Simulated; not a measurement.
# The cost of calculations on WTe

The system is a crystal of composition WTe. A run at the HSE06 level (2 atoms, 6×6×6 k mesh) finished in 3.9 min, on 1 thread of an Intel Xeon at 2.5 GHz (Skylake/Cascade Lake).

Cell: 2 atoms, space group Fm-3m, edges of 4.005 Å, angles of 60°, 22.71 Å³ per atom. Single points with forces and stress, computed with an electronic-structure code.

| Method | Basis | k mesh | Gap (eV) | Pressure (GPa) | Net moment (μB) | Wall time | Hardware | Notes |
| --- | --- | --- | --- | --- | --- | --- | --- | --- |
| PBE | PAW, 420 eV | 14×14×14 | none | −4.1 | – | 3.6 s | 1 thread, AMD EPYC 7R43 (Zen 3) | no spin polarisation |
| r²SCAN | PAW, 500 eV | 14×14×14 | none | −6.2 | – | 19 s | 1 thread, Intel Xeon at 2.5 GHz (Skylake/Cascade Lake) | no spin polarisation |
| HSE06 | PAW, 420 eV | 6×6×6 | none | 1.9 | 3.02 | 3.9 min | 1 thread, Intel Xeon at 2.5 GHz (Skylake/Cascade Lake) | spin-polarised; also populations |

No ratio to PBE is drawn for r²SCAN or HSE06, since the runs differ in hardware and settings.

The HSE06 run was launched with `dft run input.yaml --threads 1 --pin off --max-ram 2560MiB --backend cpu --events-out ev --progress --plain --runs-dir out`.

Times are wall-clock times, each measured once on a shared host, where other jobs can slow it. The program was a development build of December 2026, and later builds may differ in speed. Some runs may not have reached the lowest state. Results belong to these settings; their convergence is not shown here.
